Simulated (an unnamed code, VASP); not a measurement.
# NbCrS2: results and run times by method

The system is a crystal of composition NbCrS2. A relaxation of cell and atoms at the r²SCAN level (8 atoms, 7×7×2 k mesh) took 10 min in the unnamed code, on 1 thread of an Intel Xeon Platinum 8488C (Sapphire Rapids).

Starting cell: 8 atoms, space group P6_3/mmc, edges of 3.098, 3.098 and 16.189 Å, angles of 90°, 90° and 120°, 16.82 Å³ per atom. Relaxation of cell and atoms, run with the unnamed code. Settings: plane waves to 500 eV with PAW; a 7×7×2 k mesh; spin-polarised. r²SCAN took 10 min on 1 thread of an Intel Xeon Platinum 8488C (Sapphire Rapids). Result: relaxed volume 18.96 Å³/atom, no gap, net moment 9.01 μB.

Another cell: 8 atoms, space group P6_3/mmc, edges of 3.065, 3.065 and 14.863 Å, angles of 90°, 90° and 60°, 15.12 Å³ per atom. Single point with forces and stress, computed with VASP 6.6.1. Settings: plane waves to 500 eV with PAW (Cr_pv, Nb_sv, S); a 13×13×3 k mesh; no spin polarisation; PBE. Result: no gap, pressure 24.9 GPa, largest force 6.104 eV/Å.

The forces show that the atoms are well away from equilibrium.

The r²SCAN run was launched with `dft run input.yaml --threads 1 --pin off --max-ram 2560MiB --backend cpu --events-out ev --progress --plain --runs-dir out`.

Each time is the wall time of a single run on a shared host, where other jobs can slow it. The unnamed code was a development build of December 2026, and later builds may differ in speed. With spin, its times can include a search for a lower state. The results hold for the settings shown, and need not be converged.
